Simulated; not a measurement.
# Cs2W3Sn: results and run times by method

The system is a crystal of composition Cs2W3Sn. A run at the r²SCAN level (6 atoms, 6×6×4 k mesh) needed 34 s, on 1 thread of an Arm Neoverse V2. Every run below took under a minute.

Cell: 6 atoms, space group P6/mmm, edges of 5.395, 5.395 and 12.767 Å, angles of 90°, 90° and 120°, 53.63 Å³ per atom. Single points with forces and stress, computed with an electronic-structure code. Settings: no spin polarisation.

| Method | Basis | k mesh | Gap (eV) | Pressure (GPa) | Largest force (eV/Å) | Wall time | Hardware |
| --- | --- | --- | --- | --- | --- | --- | --- |
| PBE | PAW, 420 eV | 6×6×2 | none | 0.0 | 0.003 | 2.9 s | 4 threads, Arm Neoverse V2 |
| r²SCAN | PAW, 500 eV | 6×6×4 | none | −0.8 | 0.006 | 34 s | 1 thread, Arm Neoverse V2 |

No ratio is drawn from the two times, since the runs differ in hardware and settings.

The r²SCAN run was launched with `dft run input.yaml --threads 1 --pin off --max-ram 2560MiB --backend cpu --events-out ev --progress --plain --runs-dir out`.

Times are wall-clock times, each measured once on a shared host, where other jobs can slow it. The program was a development build of December 2026, and later builds may differ in speed. Results belong to these settings; their convergence is not shown here.
